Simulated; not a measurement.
# What PBE and CCSD(T) cost for CH4AlN

CH4AlN has 7 atoms, and is taken here as neutral and with spin multiplicity 1. A run at the CCSD(T)/def2-TZVPP level (160 basis functions) took 18 s, on 2 threads of an Arm Neoverse V2.

Neighbour distances include: Al–N 2.04 Å, C–N 1.28 Å, Al–H 1.66 Å, N–H 1.02 Å. Single points, run with an electronic-structure code. Settings: def2-TZVPP (160 functions). Each run used 2 threads of an Arm Neoverse V2.
- PBE-D4: 1.8 s; energy −337.42167 hartree
- r²SCAN-D4: 2.9 s; energy −337.58605 hartree
- B3LYP-D4: 2.0 s; energy −337.71029 hartree
- PBE0-D4: 1.9 s; energy −337.44411 hartree, HOMO–LUMO gap 2.83 eV
- ωB97M-V: 6.5 s; energy −337.60820 hartree
- CCSD(T) (7 frozen orbitals): 18 s; energy −337.03944 hartree, correlation energy −0.49755 hartree

With matching settings and hardware, r²SCAN-D4 took about 1.7 times as long as PBE-D4, ωB97M-V about 3.7 times and CCSD(T) about 10 times.

The CCSD(T) run was launched with `dft run in.yaml --threads 2 --pin off --events-out ev --progress --plain --max-ram 4352MiB`.

Each time is the wall time of a single run on a host shared with other jobs, which makes it rough. The program was a development build of December 2026, and later builds may differ in speed. Unless noted, its times include a search for a lower state from other starts. The results hold for the settings shown, and need not be converged.
